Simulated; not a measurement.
How long does r²SCAN take for C4H7ClO?

C4H7ClO (SMILES CC(=CCl)CO) has 13 atoms, and is taken here as neutral and with spin multiplicity 1. A run at the r²SCAN-D4/def2-SVP level (123 basis functions) finished in 2.0 s, on 2 threads of an Intel Xeon at 2.7 GHz. Every run below took under ten seconds.

Neighbour distances include: C–Cl 1.72 Å, C–O 1.40 Å, C–C 1.33 to 1.51 Å, O–H 0.96 Å. Single points, run with an electronic-structure code. Each run used 2 threads of an Intel Xeon at 2.7 GHz.

Method     Basis                     Energy (hartree)  Wall time  Notes
r²SCAN-D4  def2-SVP (123 functions)  −691.55136        2.0 s      no search from other starts
HF         STO-3G (41 functions)     −682.06844        0.41 s

No ratio is drawn from the two times, since the runs differ in settings.

The r²SCAN-D4/def2-SVP run was launched with:
    dft run input.yaml --threads 2 --pin off --max-ram 4350MiB --events-out events.jsonl --progress --plain --runs-dir runs

Times are wall-clock times, each measured once on a shared host, where other jobs can slow it. The program was a development build of December 2026, and later builds may differ in speed. Unless noted, its times include a search for a lower state from other starts. Results belong to these settings; their convergence is not shown here.
